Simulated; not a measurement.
# Timings for Al2H3I: PBE, CCSD(T) and more

Al2H3I has 6 atoms, and is taken here as neutral and with spin multiplicity 1. A run at the CCSD(T)/def2-TZVPP level (176 basis functions) took 14 s, on 2 threads of an AMD EPYC 9B45 (Zen 5). Every run below took under a minute.

Neighbour distances: Al–I 2.50 Å, Al–Al 2.46 Å, Al–H 1.57 to 1.71 Å. Single points, computed with an electronic-structure code. Settings: def2-TZVPP (176 functions); core potential. Each one ran with 2 threads of an AMD EPYC 9B45 (Zen 5).
- PBE-D4: 0.70 s; energy −784.10940 hartree
- r²SCAN-D4: 1.6 s; energy −784.45644 hartree
- B3LYP-D4: 1.1 s; energy −784.54863 hartree
- PBE0-D4: 1.1 s; energy −784.18259 hartree, HOMO–LUMO gap 4.03 eV
- ωB97M-V: 3.3 s; energy −784.33383 hartree
- CCSD(T) (14 frozen orbitals): 14 s; energy −782.94743 hartree, correlation energy −0.67643 hartree

On like hardware and at like settings, ωB97M-V took about 2.1 times as long as r²SCAN-D4, and CCSD(T) about 9.0 times.

The CCSD(T) run was launched with `dft run in.yaml --threads 2 --pin off --events-out ev --progress --plain --max-ram 4352MiB`.

Times are wall-clock times, each measured once on a host shared with other jobs, which makes it rough. The times of the program are those of a development build of December 2026. Unless noted, its times include a search for a lower state from other starts. Results belong to these settings; their convergence is not shown here.
